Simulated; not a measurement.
# Si2H5SO2 at 8 levels of theory: results, times and hardware

Si2H5SO2 (SMILES O[SiH]S[SiH2]O) has 10 atoms, and is taken here as neutral and with spin multiplicity 2. A run at the CCSD(T)/def2-TZVPP level (258 basis functions) needed 17 s, on one NVIDIA H100 GPU and 2 threads of an AMD EPYC 7R13 (Zen 3).

Neighbour distances: Si–S 2.12 to 2.15 Å, Si–O 1.63 to 1.67 Å, Si–H 1.48 to 1.50 Å, O–H 0.96 Å. Single points, computed with an electronic-structure code. Settings: unrestricted.

| Method | Basis | Energy (hartree) | Correlation energy (hartree) | Dipole (D) | Wall time | Hardware | Notes |
| --- | --- | --- | --- | --- | --- | --- | --- |
| PBE-D4 | def2-TZVPP (258 functions) | −1130.21936 | – | 2.67 | 7.0 s | 2 threads, AMD EPYC 7R13 (Zen 3) | also forces |
| r²SCAN-D4 | def2-TZVPP (258 functions) | −1130.69718 | – | 2.80 | 14 s | 2 threads, AMD EPYC 7R13 (Zen 3) | also forces |
| B3LYP-D4 | def2-TZVPP (258 functions) | −1130.91859 | – | 2.80 | 17 s | 2 threads, AMD EPYC 7R13 (Zen 3) | also forces |
| PBE0-D4 | def2-TZVPP (258 functions) | −1130.30763 | – | – | 13 s | 2 threads, AMD EPYC 7R13 (Zen 3) |  |
| ωB97M-V | def2-TZVPP (258 functions) | −1130.73024 | – | 2.88 | 35 s | 2 threads, AMD EPYC 7R13 (Zen 3) | also forces |
| B2PLYP | def2-TZVPP (258 functions) | −1130.37775 | – | – | 16 s | 2 threads, AMD EPYC 7R13 (Zen 3) | 17 frozen orbitals |
| MP2 | def2-QZVPP (474 functions) | −1129.25136 | −0.95436 | – | 6.5 s | 1 × NVIDIA H100 + 2 threads, AMD EPYC 7R13 (Zen 3) | 17 frozen orbitals |
| CCSD(T) | def2-TZVPP (258 functions) | −1129.21998 | −0.95995 | – | 17 s | 1 × NVIDIA H100 + 2 threads, AMD EPYC 7R13 (Zen 3) | 17 frozen orbitals |

No ratio to PBE-D4/def2-TZVPP is drawn for the higher levels, because of different hardware or settings or searches for a lower state.

Neighbour distances at the start: Si–S 2.16 to 2.17 Å, Si–O 1.61 to 1.64 Å, Si–H 1.45 to 1.46 Å, O–H 0.96 Å. Geometry optimisation, computed with an electronic-structure code. Settings: def2-TZVP (203 functions); unrestricted. PBE0-D4 took 1.7 min on one NVIDIA H100 GPU and 2 threads of an AMD EPYC 7R13 (Zen 3). Result: energy −1130.30402 hartree, dipole 2.86 D.

The CCSD(T)/def2-TZVPP run was launched with `dft run in.yaml --threads 2 --pin off --events-out ev --progress --plain --max-ram 32768MiB --backend cuda --devices 0, --max-vram 18GiB`.

Times are wall-clock times, each measured once on a shared host, where other jobs can slow it. Other jobs may have used the GPU too. The times of the program are those of a development build of December 2026. Unless noted, its times include a search for a lower state from other starts. The results hold for the settings shown, and need not be converged.
